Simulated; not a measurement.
# C3H5Cl2In: results and run times by method

C3H5Cl2In (SMILES C=C[CH2][In]([Cl])[Cl]) has 11 atoms, and is taken here as neutral and with spin multiplicity 1. A run at the CCSD(T)/def2-SVP level (129 basis functions) took 19 s, on 4 threads of an Arm Neoverse V2. Every run below took under a minute.

Neighbour distances: In–Cl 2.32 to 2.33 Å, In–C 2.14 Å, C–C 1.32 to 1.49 Å, C–H 1.08 to 1.10 Å. Single points, computed with an electronic-structure code. Settings: core potential. Hardware for each run: 4 threads of an Arm Neoverse V2.

| Method | Basis | Energy (hartree) | Correlation energy (hartree) | HOMO–LUMO gap (eV) | Dipole (D) | Wall time | Notes |
| --- | --- | --- | --- | --- | --- | --- | --- |
| LDA | def2-TZVPP (297 functions) | −1223.62078 | – | 4.33 | – | 2.4 s |  |
| revPBE-D4 | def2-TZVPP (297 functions) | −1227.88835 | – | 4.49 | – | 3.8 s |  |
| B97M-V | def2-TZVPP (297 functions) | −1227.78687 | – | 4.78 | – | 19 s |  |
| r²SCAN-D4 | def2-TZVPP (297 functions) | −1227.95826 | – | 4.87 | 3.98 | 10 s | also forces |
| HSE06-D4 | def2-TZVPP (297 functions) | −1227.55387 | – | 5.68 | – | 7.5 s |  |
| PBE0-D4 | def2-TZVPP (297 functions) | −1227.57801 | – | 6.45 | – | 7.0 s |  |
| r²SCANh-D4 | def2-TZVPP (297 functions) | −1227.93713 | – | 5.61 | – | 11 s |  |
| PBE-QIDH | def2-TZVPP (297 functions) | −1227.18139 | – | – | – | 12 s | 17 frozen orbitals |
| MP2 | def2-TZVPP (297 functions) | −1226.03373 | −1.15027 | – | – | 8.0 s | 17 frozen orbitals |
| RPA@PBE | def2-TZVPP (297 functions) | −1226.63194 | −1.82404 | – | – | 12 s | 17 frozen orbitals |
| CCSD(T) | def2-SVP (129 functions) | −1225.26878 | −0.83686 | – | – | 19 s | 17 frozen orbitals |

With matching settings and hardware, PBE-QIDH/def2-TZVPP took about 5.1 times as long as LDA/def2-TZVPP, MP2/def2-TZVPP about 3.4 times and RPA@PBE/def2-TZVPP about 4.9 times. No ratio to LDA/def2-TZVPP is drawn for r²SCAN-D4/def2-TZVPP or CCSD(T)/def2-SVP, since the runs differ in settings.

The CCSD(T)/def2-SVP run was launched with `dft run in.yaml --threads 4 --pin off --events-out ev --progress --plain --max-ram 11315MiB`.

Times are wall-clock times, each measured once on a host shared with other jobs, which makes it rough. The times of the program are those of a development build of December 2026. Unless noted, its times include a search for a lower state from other starts. The results hold for the settings shown, and need not be converged.
